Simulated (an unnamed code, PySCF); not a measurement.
# C4H6F2: results and run times by method

C4H6F2 (SMILES CC=CC(F)F) has 12 atoms, and is taken here as neutral and with spin multiplicity 1. A run at the CCSD(T)/def2-TZVPP level (270 basis functions) needed 5.3 min in the unnamed code, on 4 threads of an Arm Neoverse V1.

Neighbour distances: C–F 1.36 to 1.37 Å, C–C 1.32 to 1.49 Å, C–H 1.09 to 1.10 Å. Single points, computed with the unnamed code. Each run used 4 threads of an Arm Neoverse V1.

| Method | Basis | Energy (hartree) | Correlation energy (hartree) | HOMO–LUMO gap (eV) | Dipole (D) | Wall time | Notes |
| --- | --- | --- | --- | --- | --- | --- | --- |
| BLYP-D4 | def2-TZVPP (270 functions) | −355.77652 | – | 5.46 | – | 2.2 s |  |
| revPBE-D4 | def2-TZVPP (270 functions) | −355.76210 | – | 5.51 | – | 2.1 s |  |
| B97M-V | def2-TZVPP (270 functions) | −355.78471 | – | 6.01 | – | 10 s |  |
| r²SCAN-D4 | def2-TZVPP (270 functions) | −355.67587 | – | 5.92 | 2.47 | 5.5 s | also forces |
| HSE06-D4 | def2-TZVPP (270 functions) | −355.45916 | – | 6.89 | – | 3.3 s |  |
| LC-ωPBE | def2-TZVPP (270 functions) | −355.64112 | – | 12.76 | – | 2.8 s |  |
| PBE0-D4 | def2-TZVPP (270 functions) | −355.47688 | – | 7.67 | – | 3.0 s |  |
| PBE-QIDH | def2-TZVPP (270 functions) | −355.42232 | – | – | – | 6.5 s | 6 frozen orbitals |
| MP2 | def2-QZVPP (522 functions) | −355.23492 | −1.24505 | – | – | 32 s | 6 frozen orbitals |
| RPA@PBE | def2-TZVPP (270 functions) | −355.73430 | −1.82610 | – | – | 6.5 s | 6 frozen orbitals |
| CCSD(T) | def2-TZVPP (270 functions) | −355.20854 | −1.23421 | – | – | 5.3 min | 6 frozen orbitals |

With matching settings and hardware, PBE-QIDH/def2-TZVPP took about 2.9 times as long as BLYP-D4/def2-TZVPP, RPA@PBE/def2-TZVPP about 2.9 times and CCSD(T)/def2-TZVPP about 140 times. No ratio to BLYP-D4/def2-TZVPP is drawn for r²SCAN-D4/def2-TZVPP or MP2/def2-QZVPP, since the runs differ in settings.

Another geometry was used too. Neighbour distances: C–F 1.35 to 1.36 Å, C–C 1.34 to 1.50 Å, C–H 1.09 to 1.11 Å. NMR calculations, computed with PySCF 2.14.0 (with in-house routines). Settings: pcSseg-2 (300 functions); density fitting. Hardware for each run: 1 thread of an Arm Neoverse N1.

| Method | Mean C shielding (ppm) | Mean H shielding (ppm) | HOMO–LUMO gap (eV) |
| --- | --- | --- | --- |
| PBE | 72.3 | 27.08 | 5.24 |
| B3LYP | 72.5 | 27.36 | 6.93 |

The CCSD(T)/def2-TZVPP run was launched with `dft run in.yaml --threads 4 --pin off --events-out ev --progress --plain --max-ram 10444MiB`.

Times are wall-clock times, each measured once on a shared host, where other jobs can slow it. The unnamed code was a development build of December 2026, and later builds may differ in speed. Unless noted, its times include a search for a lower state from other starts. Results belong to these settings; their convergence is not shown here.
